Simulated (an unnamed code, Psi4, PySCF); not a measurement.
# What PBE and CCSD(T) cost for C2H6FIn

C2H6FIn (SMILES [CH3][In]([CH3])[F]) has 10 atoms, and is taken here as neutral and with spin multiplicity 1. A run at the CCSD(T)/def2-TZVPP level (227 basis functions) took 2.2 min in the unnamed code, on 4 threads of an Arm Neoverse V2.

Neighbour distances: In–F 1.98 Å, In–C 2.13 Å, C–H 1.09 Å. Single points, computed with the unnamed code. Settings: core potential. Each run used 4 threads of an Arm Neoverse V2.

| Method | Basis | Energy (hartree) | Correlation energy (hartree) | HOMO–LUMO gap (eV) | Dipole (D) | Wall time | Notes |
| --- | --- | --- | --- | --- | --- | --- | --- |
| BLYP-D4 | def2-TZVPP (227 functions) | −369.82219 | – | 4.65 | – | 1.7 s |  |
| revPBE-D4 | def2-TZVPP (227 functions) | −369.91784 | – | 4.81 | – | 1.6 s |  |
| B97M-V | def2-TZVPP (227 functions) | −369.87517 | – | 5.09 | – | 7.0 s |  |
| r²SCAN-D4 | def2-TZVPP (227 functions) | −369.88983 | – | 5.31 | 3.59 | 3.5 s | also forces |
| CAM-B3LYP-D4 | def2-TZVPP (227 functions) | −369.82293 | – | 8.81 | – | 2.5 s |  |
| HSE06-D4 | def2-TZVPP (227 functions) | −369.70522 | – | 5.99 | – | 2.4 s |  |
| PBE0-D4 | def2-TZVPP (227 functions) | −369.71624 | – | 6.75 | – | 2.2 s |  |
| B2PLYP | def2-TZVPP (227 functions) | −369.56509 | – | – | – | 4.0 s | 7 frozen orbitals |
| MP2 | def2-QZVPP (433 functions) | −369.13193 | −1.14270 | – | – | 13 s | 7 frozen orbitals |
| RPA@PBE | def2-TZVPP (227 functions) | −369.32732 | −1.40475 | – | – | 5.0 s | 7 frozen orbitals |
| CCSD(T) | def2-TZVPP (227 functions) | −368.93623 | −0.95747 | – | – | 2.2 min | 7 frozen orbitals |

At the same numerical settings on the same kind of machine, B2PLYP/def2-TZVPP took about 2.4 times as long as BLYP-D4/def2-TZVPP, RPA@PBE/def2-TZVPP about 2.9 times and CCSD(T)/def2-TZVPP about 79 times. No ratio to BLYP-D4/def2-TZVPP is drawn for r²SCAN-D4/def2-TZVPP or MP2/def2-QZVPP, since the runs differ in settings.

Neighbour distances: In–F 1.98 Å, In–C 2.13 Å, C–H 1.09 Å. Single points, computed with PySCF 2.14.0. Settings: density fitting; core potential. Each one ran with 2 threads of an AMD EPYC 7R43 (Zen 3).

| Method | Basis | Energy (hartree) | Correlation energy (hartree) | HOMO–LUMO gap (eV) | Dipole (D) | Notes |
| --- | --- | --- | --- | --- | --- | --- |
| PBE-D4 | def2-TZVPP (227 functions) | −369.70485 | – | 4.78 | 3.52 |  |
| r²SCAN-D4 | def2-TZVPP (227 functions) | −369.88982 | – | 5.32 | 3.62 |  |
| PBE0-D4 | def2-TZVPP (227 functions) | −369.71621 | – | 6.76 | 3.69 |  |
| PBE-QIDH | def2-TZVPP (227 functions) | −369.48613 | – | – | – | 7 frozen orbitals |
| MP2 | def2-TZVPP (227 functions) | −368.88501 | −0.90653 | – | – | 7 frozen orbitals |
| CCSD(T) | def2-TZVP (179 functions) | −368.91819 | −0.94191 | – | – | 7 frozen orbitals |

Neighbour distances: In–F 1.98 Å, In–C 2.13 Å, C–H 1.09 Å. Single points, run with Psi4 1.11. Settings: density fitting; core potential. Each run used 2 threads of an Intel Xeon Platinum 8259CL (Cascade Lake).

| Method | Basis | Energy (hartree) | Correlation energy (hartree) | HOMO–LUMO gap (eV) | Dipole (D) | Notes |
| --- | --- | --- | --- | --- | --- | --- |
| PBE-D4 | def2-TZVPP (227 functions) | −369.70489 | – | 4.78 | 3.50 |  |
| r²SCAN-D4 | def2-TZVPP (227 functions) | −369.89006 | – | 5.32 | 3.61 |  |
| ωB97M-V | def2-TZVPP (227 functions) | −369.77841 | – | 10.31 | 3.65 |  |
| MP2 | def2-QZVPP (433 functions) | −369.13154 | −1.14247 | – | – | 7 frozen orbitals; density fitting for correlation |
| CCSD(T) | def2-TZVPP (227 functions) | −368.93651 | −0.95792 | – | – | 7 frozen orbitals; density fitting for correlation |

No ratio to PBE-D4/def2-TZVPP is drawn for the higher levels, since the runs differ in settings.

The CCSD(T)/def2-TZVPP (unnamed code) run was launched with `dft run in.yaml --threads 4 --pin off --events-out ev --progress --plain --max-ram 10444MiB`.

Times are wall-clock times, each measured once on a host shared with other jobs, which makes it rough. The times of the unnamed code are those of a development build of December 2026. Unless noted, its times include a search for a lower state from other starts. The results hold for the settings shown, and need not be converged.
